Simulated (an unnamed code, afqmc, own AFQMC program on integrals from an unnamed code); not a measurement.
# The cost of calculations on CHN

CHN has 3 atoms, and is taken here as neutral and with spin multiplicity 5, which need not be its ground state. A run at the CCSD(T)/def2-QZVPP level (144 basis functions) needed 20 s in the unnamed code, on one NVIDIA H100 GPU and 1 thread of an AMD EPYC 7R13 (Zen 3).

Neighbour distances: C–N 1.25 Å, N–H 1.04 Å. Single points, run with the unnamed code. Settings: unrestricted.

| Method | Basis | Energy (hartree) | Correlation energy (hartree) | Wall time | Hardware | Notes |
| --- | --- | --- | --- | --- | --- | --- |
| PBE | cc-pVDZ (33 functions) | −92.93753 | – | 0.63 s | 1 thread, AMD EPYC 7R13 (Zen 3) |  |
| r²SCAN | cc-pVDZ (33 functions) | −93.02014 | – | 0.84 s | 1 thread, AMD EPYC 7R13 (Zen 3) |  |
| HF | cc-pVDZ (33 functions) | −92.60781 | – | 0.18 s | 1 thread, AMD EPYC 7R13 (Zen 3) |  |
| B3LYP | cc-pVDZ (33 functions) | −93.05270 | – | 0.42 s | 1 thread, AMD EPYC 7R13 (Zen 3) |  |
| PBE0 | cc-pVDZ (33 functions) | −92.95352 | – | 0.42 s | 1 thread, AMD EPYC 7R13 (Zen 3) |  |
| ωB97M-V | cc-pVDZ (33 functions) | −93.01421 | – | 1.2 s | 1 thread, AMD EPYC 7R13 (Zen 3) |  |
| B2PLYP | cc-pVDZ (33 functions) | −92.96108 | – | 0.51 s | 1 thread, AMD EPYC 7R13 (Zen 3) | 2 frozen orbitals |
| RPA@PBE | cc-pVDZ (33 functions) | −92.92092 | −0.32935 | 1.1 s | 1 thread, AMD EPYC 7R13 (Zen 3) | 2 frozen orbitals |
| CCSD(T) | cc-pVDZ (33 functions) | −92.81371 | −0.20590 | 0.91 s | 1 thread, AMD EPYC 7R13 (Zen 3) | 2 frozen orbitals |
| CCSD(T) | def2-QZVPP (144 functions) | −92.92022 | −0.27848 | 20 s | 1 × NVIDIA H100 + 1 thread, AMD EPYC 7R13 (Zen 3) | 2 frozen orbitals |
| CCSDT(Q) | cc-pVDZ (33 functions) | −92.81458 | −0.20676 | 8.0 s | 1 thread, AMD EPYC 7R13 (Zen 3) | 2 frozen orbitals |
| CCSDTQ | cc-pVDZ (33 functions) | −92.81458 | −0.20676 | 34 s | 1 × NVIDIA H100 + 2 threads, AMD EPYC 7R13 (Zen 3) | 2 frozen orbitals |

No ratio to PBE/cc-pVDZ is drawn for the higher levels, because of different hardware or settings or searches for a lower state. CCSDTQ/cc-pVDZ lies 0.87 millihartree below CCSD(T)/cc-pVDZ.

The geometry is the same as above. Single point, computed with afqmc (an in-house AFQMC program). Settings: cc-pVDZ (33 functions); unrestricted; 10 correlated electrons; integrals made beforehand. AFQMC/CISD (phaseless, with the CISD trial state; statistical error 0.08 millihartree) result: energy −92.81441 hartree.

The CCSD(T)/def2-QZVPP run was launched with `dft run in.yaml --threads 1 --pin off --events-out ev --progress --plain --max-ram 24576MiB --backend cuda --devices 0, --max-vram 18GiB`.

Each time is the wall time of a single run on a host shared with other jobs, which makes it rough. Other jobs may have used the GPU too. The times of the unnamed code are those of a development build of December 2026. Unless noted, its times include a search for a lower state from other starts. Results belong to these settings; their convergence is not shown here.
